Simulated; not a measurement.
CHClSiZn at 2 levels of theory: results, times and hardware

CHClSiZn (SMILES C#[Si][Zn][Cl]) has 5 atoms, and is taken here as neutral and with spin multiplicity 1. A run at the r²SCAN-D4/def2-SVP level (86 basis functions) took 2.5 s, on 2 threads of an AMD EPYC 7R43 (Zen 3).

Neighbour distances: Zn–Cl 2.18 Å, Zn–Si 2.37 Å, Si–C 1.70 Å, C–H 1.08 Å. Single points, computed with an electronic-structure code. Each one ran with 2 threads of an AMD EPYC 7R43 (Zen 3).

Method     Basis                    Energy (hartree)  HOMO–LUMO gap (eV)  Wall time  Notes
r²SCAN-D4  def2-SVP (86 functions)  −2567.08827       1.82                2.5 s      no search from other starts
HF         STO-3G (42 functions)    −2535.29133       –                   2.9 s

No cost ratio is given, since the runs differ in settings.

The r²SCAN-D4/def2-SVP run was launched with:
    dft run input.yaml --threads 2 --pin off --max-ram 4350MiB --events-out events.jsonl --progress --plain --runs-dir runs

Times are wall-clock times, each measured once on a host shared with other jobs, which makes it rough. The times of the program are those of a development build of December 2026. Unless noted, its times include a search for a lower state from other starts. Results belong to these settings; their convergence is not shown here.
